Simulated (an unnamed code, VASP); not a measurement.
# The cost of calculations on Ba3SiS

The system is a crystal of composition Ba3SiS. A relaxation of cell and atoms at the r²SCAN level (5 atoms, 6×6×6 k mesh) finished in 53 s in the unnamed code, on 1 thread of an Arm Neoverse V1.

Starting cell: 5 atoms, space group Pm-3m, edges of 5.946 Å, angles of 90°, 42.04 Å³ per atom. Relaxation of cell and atoms, computed with the unnamed code. Settings: plane waves to 500 eV with PAW; a 6×6×6 k mesh; no spin polarisation. r²SCAN took 53 s on 1 thread of an Arm Neoverse V1. Result: relaxed volume 41.89 Å³/atom, gap 0.05 eV.

Starting cell: 5 atoms, space group Pm-3m, edges of 5.933 Å, angles of 90°, 41.77 Å³ per atom. Relaxation of cell and atoms, run with VASP 6.6.1. Settings: plane waves to 600 eV with PAW (Ba_sv, S, Si); a 6×6×6 k mesh; no spin polarisation; PBE. Result: relaxed volume 42.70 Å³/atom, gap 0.05 eV.

The r²SCAN run was launched with `dft run input.yaml --threads 1 --pin off --max-ram 2560MiB --backend cpu --events-out ev --progress --plain --runs-dir out`.

Times are wall-clock times, each measured once on a shared host, where other jobs can slow it. The unnamed code was a development build of December 2026, and later builds may differ in speed. Gaps are read on the k mesh, which can miss the band edges. The results hold for the settings shown, and need not be converged.
